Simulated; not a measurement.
How long does HSE06 take for Ta8CuO20?

The system is a supercell of composition Ta8CuO20 with a charge of −1 per cell. A run at the HSE06 level (29 atoms, 1×1×1 shifted k mesh) finished in 23 s, on 8 threads of an Intel Xeon 6975P-C (Granite Rapids), building on an earlier run.

Cell: 29 atoms, edges of 12.505, 6.727 and 13.272 Å, angles of 68.6°, 30.1° and 81.3°, 16.82 Å³ per atom. Single points with forces, run with an electronic-structure code. Settings: a 1×1×1 shifted k mesh; no spin polarisation. Hardware for each run: 8 threads of an Intel Xeon 6975P-C (Granite Rapids).

Method  Basis                         Gap (eV)  Largest force (eV/Å)  Wall time  Notes
PBEsol  PAW (an earlier set), 550 eV  1.23      0.037                 3.2 s
r²SCAN  PAW (an earlier set), 500 eV  1.41      0.204                 4.6 s
HSE06   PAW (an earlier set), 420 eV  1.97      0.410                 23 s       started from an earlier run; also populations and analysis of states

No ratio to PBEsol is drawn for r²SCAN or HSE06, since the runs differ in settings. At one k point in this cell, the results of HSE06 may be off.

The HSE06 run was launched with:
    dft run input.yaml --threads 8 --pin off --max-ram 19783MiB --backend cpu --events-out ev --progress --plain --runs-dir out

Each time is the wall time of a single run on a shared host, where other jobs can slow it. The program was a development build of December 2026, and later builds may differ in speed. Gaps lie between the cell's highest filled and lowest empty level on the k mesh. The 1×1×1 mesh is coarse, and a denser one would cost more. The results hold for the settings shown, and need not be converged.
